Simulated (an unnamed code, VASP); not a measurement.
# How long does r²SCAN take for LiCuF4?

The system is a crystal of composition LiCuF4. A relaxation of cell and atoms at the r²SCAN+rVV10 level (6 atoms, 6×6×8 k mesh) finished in 3.7 min in the unnamed code, on 2 threads of an Intel Xeon at 2.5 GHz (Skylake/Cascade Lake).

Starting cell: 6 atoms, space group Cmmm, edges of 4.503, 4.503 and 3.066 Å, angles of 90°, 90° and 94.5°, 10.33 Å³ per atom. Relaxation of cell and atoms, computed with the unnamed code. Further output: fields on a grid. Settings: plane waves to 500 eV with PAW; a 6×6×8 k mesh; no spin polarisation. r²SCAN+rVV10 took 3.7 min on 2 threads of an Intel Xeon at 2.5 GHz (Skylake/Cascade Lake). Result: relaxed volume 9.98 Å³/atom, no gap.

The cell is the same as at the start above. Single point with forces and stress, computed with VASP 6.6.1. Settings: plane waves to 750 eV with PAW (Cu, F, Li_sv); a 6×6×8 k mesh; no spin polarisation; PBEsol with 1 MPI rank on an Intel Xeon. Result: no gap, pressure 0.3 GPa, largest force 0.146 eV/Å.

The r²SCAN+rVV10 run was launched with `dft run input.yaml --threads 2 --pin off --max-ram 2211MiB --backend cpu --events-out ev --progress --plain --runs-dir out`.

Each time is the wall time of a single run on a shared host, where other jobs can slow it. The times of the unnamed code are those of a development build of December 2026. Results belong to these settings; their convergence is not shown here.
